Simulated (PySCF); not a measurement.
# How long does PBE0 take for C8H14O2?

C8H14O2 (SMILES COC1CC(C)CCC1=O) has 24 atoms, and is taken here as neutral and with spin multiplicity 1. A run at the PBE0/def2-SVP level (210 basis functions) needed 18 s in PySCF, on 1 thread of an AMD EPYC 7B13 (Zen 3). Every run below took under a minute.

Neighbour distances: C–O 1.20 to 1.41 Å, C–C 1.51 to 1.54 Å, C–H 1.09 to 1.10 Å. NMR calculation, run with PySCF 2.14.0 (with in-house routines). Settings: pcSseg-1 (240 functions); density fitting; continuum solvent, dimethylsulfoxide. B97-2 took 45 s on 1 thread of an AMD EPYC 7B13 (Zen 3). Result: mean C shielding 118.5 ppm, mean H shielding 29.41 ppm, HOMO–LUMO gap 5.97 eV.

The geometry is the same as above. Single point, run with PySCF 2.14.0 (with in-house routines). Settings: def2-SVP (210 functions); density fitting; continuum solvent, dimethylsulfoxide. PBE0 took 18 s on 1 thread of an AMD EPYC 7B13 (Zen 3). Result: energy −462.85558 hartree, HOMO–LUMO gap 6.31 eV, dipole 4.25 D.

Times are wall-clock times, each measured once on a shared host, where other jobs can slow it. Results belong to these settings; their convergence is not shown here.
